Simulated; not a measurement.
# How long does CCSD(T) take for Ge2Si7H14S?

Ge2Si7H14S has 24 atoms, and is taken here as neutral and with spin multiplicity 1. A run at the CCSD(T)/def2-TZVPP level finished in 8.6 min, on one NVIDIA H100 GPU and 4 threads of an AMD EPYC 7R13 (Zen 3).

Neighbour distances include: Ge–Ge 2.46 Å, Ge–S 2.24 Å, Ge–Si 2.39 to 2.40 Å, Si–Si 2.35 Å. Single points, computed with an electronic-structure code. Settings: def2-TZVPP. Each one ran with one NVIDIA H100 GPU and 4 threads of an AMD EPYC 7R13 (Zen 3).

| Method | Energy (hartree) | Dipole (D) | Wall time | Notes |
| --- | --- | --- | --- | --- |
| LDA | −6571.41735 | 1.16 | 5.8 s | also forces |
| PBE-D4 | −6585.46320 | 1.08 | 5.6 s | also forces |
| B97M-V | −6585.89139 | 0.98 | 9.1 s | also forces |
| r²SCAN-D4 | −6587.06485 | 1.19 | 9.1 s | also forces |
| B3LYP-D4 | −6587.58618 | 1.19 | 6.9 s | also forces |
| PBE0-D4 | −6585.80955 | 1.20 | 7.7 s | also forces |
| ωB97M-V | −6586.83962 | 1.22 | 10 s | also forces |
| PBE-QIDH | −6584.42644 | – | 8.7 s |  |
| MP2 | −6580.66384 | – | 6.1 s |  |
| CCSD(T) | −6580.87114 | – | 8.6 min |  |

No ratio to PBE-D4 is drawn for the higher levels, because of different settings or a GPU on a shared host.

Times are wall-clock times, each measured once on a host shared with other jobs, which makes it rough. Other jobs may have used the GPU too. The program was a development build of December 2026, and later builds may differ in speed. Unless noted, its times include a search for a lower state from other starts. The results hold for the settings shown, and need not be converged.
